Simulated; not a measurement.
# Timings for Be12Ta: PBE and r²SCAN

The system is a crystal of composition Be12Ta. A run at the r²SCAN level (13 atoms, 9×9×9 k mesh) finished in 36 s, on 1 thread of an Arm Neoverse V2. Every run below took under a minute.

Cell: 13 atoms, space group I4/mmm, edges of 5.578 Å, angles of 98.2°, 98.2° and 135.7°, 8.64 Å³ per atom. Single points with forces and stress, computed with an electronic-structure code. Settings: no spin polarisation.

| Method | Basis | k mesh | Gap (eV) | Pressure (GPa) | Largest force (eV/Å) | Wall time | Hardware | Notes |
| --- | --- | --- | --- | --- | --- | --- | --- | --- |
| PBE | PAW, 420 eV | 6×6×6 | none | −0.1 | 0.066 | 7.5 s | 1 thread, Arm Neoverse V1 |  |
| r²SCAN | PAW, 500 eV | 9×9×9 | none | −0.5 | 0.024 | 36 s | 1 thread, Arm Neoverse V2 | also populations and field gradients |

No cost ratio is given, since the runs differ in hardware and settings.

The r²SCAN run was launched with `dft run input.yaml --threads 1 --pin off --max-ram 2560MiB --backend cpu --events-out ev --progress --plain --runs-dir out`.

Each time is the wall time of a single run on a host shared with other jobs, which makes it rough. The times of the program are those of a development build of December 2026. Results belong to these settings; their convergence is not shown here.
